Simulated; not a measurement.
# How long does r²SCAN take for AlBSiH5Cl?

AlBSiH5Cl has 9 atoms, and is taken here as neutral and with spin multiplicity 1. A run at the r²SCAN-D4/def2-SVP level (93 basis functions) needed 1.9 s, on 2 threads of an Intel Xeon Platinum 8259CL (Cascade Lake). Every run below took under ten seconds.

Neighbour distances include: Si–Cl 2.36 Å, Al–Cl 2.21 Å, Al–Si 2.73 Å, B–Si 1.87 Å. Single points, computed with an electronic-structure code. Each run used 2 threads of an Intel Xeon Platinum 8259CL (Cascade Lake).

| Method | Basis | Energy (hartree) | HOMO–LUMO gap (eV) | Wall time | Notes |
| --- | --- | --- | --- | --- | --- |
| r²SCAN-D4 | def2-SVP (93 functions) | −1019.51369 | 2.90 | 1.9 s | no search from other starts |
| HF | STO-3G (37 functions) | −1006.42207 | – | 0.26 s |  |

No cost ratio is given, since the runs differ in settings.

The r²SCAN-D4/def2-SVP run was launched with `dft run input.yaml --threads 2 --pin off --max-ram 4350MiB --events-out events.jsonl --progress --plain --runs-dir runs`.

Times are wall-clock times, each measured once on a shared host, where other jobs can slow it. The program was a development build of December 2026, and later builds may differ in speed. Unless noted, its times include a search for a lower state from other starts. Results belong to these settings; their convergence is not shown here.
